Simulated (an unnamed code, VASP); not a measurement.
# What HSE06 cost for In7Al3Sb10

The system is an interface cell of composition In7Al3Sb10. A run at the HSE06 level (20 atoms, 4×4×1 k mesh) needed 42 s in the unnamed code, on one NVIDIA GB300 GPU and 8 threads of an Arm Neoverse V2.

Cell: 20 atoms, edges of 4.610, 4.610 and 31.408 Å, angles of 90°. Single point with forces, populations and analysis of states, run with the unnamed code. Settings: plane waves to 420 eV with PAW; a 4×4×1 k mesh; no spin polarisation. HSE06 took 42 s on one NVIDIA GB300 GPU and 8 threads of an Arm Neoverse V2. Result: gap 0.66 eV, largest force 0.029 eV/Å.

The cell is the same as above. Single point with forces and stress, computed with VASP 6.6.1. Settings: plane waves to 400 eV with PAW (Al, In_d, Sb); a 6×6×1 k mesh; no spin polarisation; PBEsol. Result: gap 0.02 eV, largest force 0.018 eV/Å.

Each time is the wall time of a single run on a shared host, where other jobs can slow it. Other jobs may have used the GPU too. The unnamed code was a development build of December 2026, and later builds may differ in speed. Gaps lie between the cell's highest filled and lowest empty level on the k mesh. The results hold for the settings shown, and need not be converged.
